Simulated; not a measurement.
# Timings for C8H20O4W: r²SCAN and PBE0

C8H20O4W (SMILES CC[O][W]([O]CC)([O]CC)[O]CC) has 33 atoms, and is taken here as neutral and with spin multiplicity 1. A run at the PBE0/def2-SVP level (300 basis functions) took 9.0 s, on 8 threads of an AMD EPYC 7R43 (Zen 3). Every run below took under ten seconds.

Neighbour distances: W–O 1.89 to 1.94 Å, C–O 1.42 Å, C–C 1.52 to 1.53 Å, C–H 1.11 to 1.12 Å. Single point, run with an electronic-structure code. Settings: def2-SVP (300 functions); core potential. PBE0 took 9.0 s on 8 threads of an AMD EPYC 7R43 (Zen 3). Result: energy −683.76554 hartree.

Another geometry was used too. Neighbour distances: W–O 1.82 Å, C–O 1.38 Å, C–C 1.53 Å, C–H 1.09 to 1.11 Å. Single point, run with an electronic-structure code. Settings: def2-SVP (300 functions); no search from other starts; core potential. r²SCAN-D4 took 3.6 s on 8 threads of an Intel Xeon 6975P-C (Granite Rapids). Result: energy −684.21653 hartree, HOMO–LUMO gap 2.77 eV.

The PBE0 run was launched with `dft run input.yaml --threads 8 --pin off --max-ram 13920MiB --events-out events.jsonl --progress --plain --runs-dir runs`.

Times are wall-clock times, each measured once on a host shared with other jobs, which makes it rough. The times of the program are those of a development build of December 2026. Unless noted, its times include a search for a lower state from other starts. The results hold for the settings shown, and need not be converged.
